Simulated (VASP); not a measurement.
# Timings for Cu2Al: PBEsol and r²SCAN

The system is a periodic cell of composition Cu2Al. A run at the r²SCAN level (3 atoms, 7×7×3 k mesh) needed 3.9 min in VASP, with 1 MPI rank on an AMD EPYC (Zen 5).

Cell: 3 atoms, edges of 2.787, 2.787 and 6.117 Å, angles of 90°, 15.84 Å³ per atom. Single points with forces and stress, computed with VASP 6.6.1. Settings: a 7×7×3 k mesh; no spin polarisation. Each run used 1 MPI rank on an AMD EPYC (Zen 5).

| Method | Basis | Gap (eV) | Pressure (GPa) | Largest force (eV/Å) | Wall time | Notes |
| --- | --- | --- | --- | --- | --- | --- |
| PBEsol | PAW (Al, Cu), 600 eV | none | 21.5 | 6.991 | 58 s |  |
| r²SCAN | PAW (Al, Cu), 660 eV | none | 22.2 | 6.970 | 3.9 min | also fields on a grid |

No ratio is drawn from the two times, since the runs differ in settings. The forces show that the atoms are well away from equilibrium. The time of r²SCAN includes a first step with PBE, which took 53 s.

Each step of the r²SCAN run was launched with `mpirun -np 1 vasp_std > vasp.out`.

Each time is the wall time of a single run on a shared host, where other jobs can slow it. Results belong to these settings; their convergence is not shown here.
